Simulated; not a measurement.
# What r²SCAN and CCSD(T) cost for CH8NSi2

CH8NSi2 (SMILES C[Si](=[NH2+])[SiH3]) has 12 atoms, and is taken here with a charge of +1 and with spin multiplicity 1. A run at the CCSD(T)/def2-SVP level (104 basis functions) finished in 5.7 s, on 2 threads of an Arm Neoverse V1. Every run below took under ten seconds.

Neighbour distances include: Si–Si 2.37 Å, Si–N 1.67 Å, Si–C 1.84 Å, Si–H 1.48 Å. Single points, computed with an electronic-structure code. Each run used 2 threads of an Arm Neoverse V1.

| Method | Basis | Energy (hartree) | Correlation energy (hartree) | Wall time | Notes |
| --- | --- | --- | --- | --- | --- |
| MP2 | def2-TZVPP (258 functions) | −675.31467 | −0.61430 | 5.7 s | 12 frozen orbitals |
| CCSD(T) | def2-SVP (104 functions) | −674.95237 | −0.57360 | 5.7 s | 12 frozen orbitals |

No ratio is drawn from the two times, since the runs differ in settings.

Another geometry was used too. Neighbour distances include: Si–Si 2.36 Å, Si–N 1.69 Å, Si–C 1.89 Å, Si–H 1.46 Å. Single point, run with an electronic-structure code. Settings: def2-SVP (104 functions); no search from other starts. r²SCAN-D4 took 1.8 s on 2 threads of an Arm Neoverse V1. Result: energy −676.05453 hartree.

The CCSD(T)/def2-SVP run was launched with `dft run input.yaml --threads 2 --pin off --max-ram 4350MiB --events-out events.jsonl --progress --plain --runs-dir runs`.

Times are wall-clock times, each measured once on a shared host, where other jobs can slow it. The times of the program are those of a development build of December 2026. Unless noted, its times include a search for a lower state from other starts. Results belong to these settings; their convergence is not shown here.
